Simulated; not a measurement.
# What r²SCAN and CCSD(T) cost for CH4FGeO

CH4FGeO (SMILES [CH3][Ge]([OH])[F]) has 8 atoms, and is taken here as neutral and with spin multiplicity 2. A run at the CCSD(T)/def2-SVP level (94 basis functions) took 32 s, on 2 threads of an Arm Neoverse V1. Every run below took under a minute.

Neighbour distances include: Ge–F 1.77 Å, Ge–O 1.79 Å, Ge–C 1.98 Å, O–H 0.97 Å. Single points, run with an electronic-structure code. Settings: unrestricted. Each one ran with 2 threads of an Arm Neoverse V1.

| Method | Basis | Energy (hartree) | Correlation energy (hartree) | Dipole (D) | Wall time | Notes |
| --- | --- | --- | --- | --- | --- | --- |
| PBE0 | def2-TZVPD (207 functions) | −2292.23416 | – | 1.53 | 11 s | also forces |
| MP2 | def2-TZVPP (197 functions) | −2290.91327 | −0.90323 | – | 6.6 s | 12 frozen orbitals |
| CCSD(T) | def2-SVP (94 functions) | −2290.23460 | −0.76584 | – | 32 s | 12 frozen orbitals |

No ratio to PBE0/def2-TZVPD is drawn for MP2/def2-TZVPP or CCSD(T)/def2-SVP, since the runs differ in settings.

Another geometry was used too. Neighbour distances include: Ge–F 1.85 Å, Ge–O 1.78 Å, Ge–C 2.13 Å, O–H 0.96 Å. Single point, run with an electronic-structure code. Settings: def2-SVP (94 functions); unrestricted; no search from other starts. r²SCAN-D4 took 3.3 s on 2 threads of an Arm Neoverse V1. Result: energy −2292.06777 hartree.

The CCSD(T)/def2-SVP run was launched with `dft run input.yaml --threads 2 --pin off --max-ram 4350MiB --events-out events.jsonl --progress --plain --runs-dir runs`.

Each time is the wall time of a single run on a host shared with other jobs, which makes it rough. The times of the program are those of a development build of December 2026. Unless noted, its times include a search for a lower state from other starts. Results belong to these settings; their convergence is not shown here.
